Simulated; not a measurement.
# What PBE and PBE0 cost for C6H14N2Si

C6H14N2Si has 23 atoms, and is taken here as neutral and with spin multiplicity 3, which need not be its ground state. A run at the PBE0-D4/def2-TZVP level (369 basis functions) needed 35 s, on 4 threads of an Arm Neoverse V2. Every run below took under a minute.

Neighbour distances include: Si–N 1.74 Å, Si–C 1.89 Å, C–N 1.45 Å, C–C 1.35 Å. Single points, computed with an electronic-structure code. Settings: def2-TZVP (369 functions); unrestricted; no search from other starts. Each one ran with 4 threads of an Arm Neoverse V2.
- PBE-D4 (started from an earlier run): 15 s; energy −635.46800 hartree
- r²SCAN-D4 (started from an earlier run): 24 s; energy −635.83612 hartree
- PBE0-D4: 35 s; energy −635.53482 hartree

No ratio to PBE-D4 is drawn for r²SCAN-D4 or PBE0-D4, because of different settings or a start from an earlier run.

The PBE0-D4 run was launched with `dft run in.yaml --threads 4 --pin off --events-out ev --progress --plain --max-ram 6963MiB`.

Times are wall-clock times, each measured once on a host shared with other jobs, which makes it rough. The times of the program are those of a development build of December 2026. The results hold for the settings shown, and need not be converged.
